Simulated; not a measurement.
# Zn8Ga2Al14O32: results and run times by method

The system is a supercell of composition Zn8Ga2Al14O32. A run at the HSE06 level (56 atoms, 1×1×1 shifted k mesh) finished in 93 s, on 7 threads of an Arm Neoverse V2.

Cell: 56 atoms, edges of 8.091 Å, angles of 90°, 9.46 Å³ per atom. Single points with forces, populations and analysis of states, run with an electronic-structure code. Settings: a 1×1×1 shifted k mesh; no spin polarisation; symmetry off. Each run used 7 threads of an Arm Neoverse V2.
- r²SCAN (plane waves to 500 eV with PAW): 17 s; gap 5.65 eV, largest force 0.153 eV/Å
- HSE06 (plane waves to 420 eV with PAW): 93 s; gap 6.90 eV, largest force 0.243 eV/Å

No cost ratio is given, since the runs differ in settings.

The HSE06 run was launched with `dft run in.yaml --threads 7 --pin off --max-ram 13300MiB --runs-dir r --events-out ev --progress --plain`.

Each time is the wall time of a single run on a shared host, where other jobs can slow it. The times of the program are those of a development build of December 2026. Gaps lie between the cell's highest filled and lowest empty level on the k mesh. The 1×1×1 mesh is coarse, and a denser one would cost more. Results belong to these settings; their convergence is not shown here.
